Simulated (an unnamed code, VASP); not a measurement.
The cost of calculations on Cs3KCl4

The system is a crystal of composition Cs3KCl4. A relaxation of cell and atoms at the r²SCAN+rVV10 level (8 atoms, 6×6×4 k mesh) took 2.4 min in the unnamed code, on 4 threads of an Arm Neoverse V1.

Starting cell: 8 atoms, space group C2/m, edges of 8.250, 8.250 and 8.272 Å, angles of 99.7°, 99.7° and 33.5°, 38.24 Å³ per atom. Relaxation of cell and atoms, run with the unnamed code. Settings: plane waves to 500 eV with PAW; a 6×6×4 k mesh; no spin polarisation. r²SCAN+rVV10 took 2.4 min on 4 threads of an Arm Neoverse V1. Result: relaxed volume 38.36 Å³/atom, gap 5.47 eV.

The cell is the same as at the start above. Single point with forces and stress, computed with VASP 6.6.1. Settings: plane waves to 500 eV with PAW (Cl, Cs_sv, K_sv); a 4×4×4 k mesh; no spin polarisation; PBEsol. Result: gap 4.89 eV, pressure 0.0 GPa.

The r²SCAN+rVV10 run was launched with:
    dft run input.yaml --threads 4 --pin off --max-ram 4608MiB --backend cpu --events-out ev --progress --plain --runs-dir out

Each time is the wall time of a single run on a host shared with other jobs, which makes it rough. The times of the unnamed code are those of a development build of December 2026. Gaps are read on the k mesh, which can miss the band edges. Results belong to these settings; their convergence is not shown here.
